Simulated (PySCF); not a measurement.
# What PBE and B3LYP cost for C12H7N3O

C12H7N3O (SMILES N#Cc1ncoc1-c1c[nH]c2ccccc12) has 23 atoms, and is taken here as neutral and with spin multiplicity 1. An NMR calculation at the B3LYP/pcSseg-1 level (307 basis functions) finished in 6.0 min in PySCF, on 1 thread of an AMD EPYC 9R14 (Zen 4). Every run below took under ten minutes.

Neighbour distances include: C–O 1.34 to 1.35 Å, C–N 1.15 to 1.37 Å, C–C 1.38 to 1.44 Å, N–H 1.01 Å. NMR calculations, run with PySCF 2.14.0 (with in-house routines). Settings: pcSseg-1 (307 functions); density fitting. Hardware for each run: 1 thread of an AMD EPYC 9R14 (Zen 4).

| Method | Mean C shielding (ppm) | Mean H shielding (ppm) | HOMO–LUMO gap (eV) | Wall time |
| --- | --- | --- | --- | --- |
| PBE | 55.2 | 23.77 | 2.98 | 6.9 min |
| B3LYP | 51.4 | 23.94 | 4.26 | 6.0 min |
| PBE0 | 57.0 | 23.69 | 4.62 | 5.9 min |

No ratio to PBE is drawn for B3LYP or PBE0, because of possibly different loads on the hosts. A busy host probably lengthened the runs of PBE, B3LYP and PBE0.

Each time is the wall time of a single run on a shared host, where other jobs can slow it. Results belong to these settings; their convergence is not shown here.
